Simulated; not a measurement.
# The cost of calculations on Rb2CuCl4

The system is a crystal of composition Rb2CuCl4. A run at the r²SCAN level (7 atoms, 6×6×6 k mesh) finished in 3.1 min, on 2 threads of an AMD EPYC (Zen 3).

Cell: 7 atoms, space group I4/mmm, edges of 4.947, 4.947 and 8.778 Å, angles of 106.4°, 106.4° and 90°, 28.15 Å³ per atom. Single points with forces, stress, Bader charges, populations and fields on a grid, computed with an electronic-structure code. Settings: plane waves to 500 eV with PAW; a 6×6×6 k mesh; spin-polarised. Each run used 2 threads of an AMD EPYC (Zen 3).
- PBE: 2.2 min; no gap, pressure 0.3 GPa, largest force 0.060 eV/Å, net moment 0.94 μB
- r²SCAN: 3.1 min; no gap, pressure −0.8 GPa, largest force 0.181 eV/Å, net moment 1.00 μB

No ratio is drawn from the two times, since the runs differ in settings.

The r²SCAN run was launched with `dft run input.yaml --threads 2 --pin off --max-ram 4096MiB --backend cpu --events-out ev --progress --plain --runs-dir out`.

Times are wall-clock times, each measured once on a host shared with other jobs, which makes it rough. The times of the program are those of a development build of December 2026. With spin, its times can include a search for a lower state. Results belong to these settings; their convergence is not shown here.
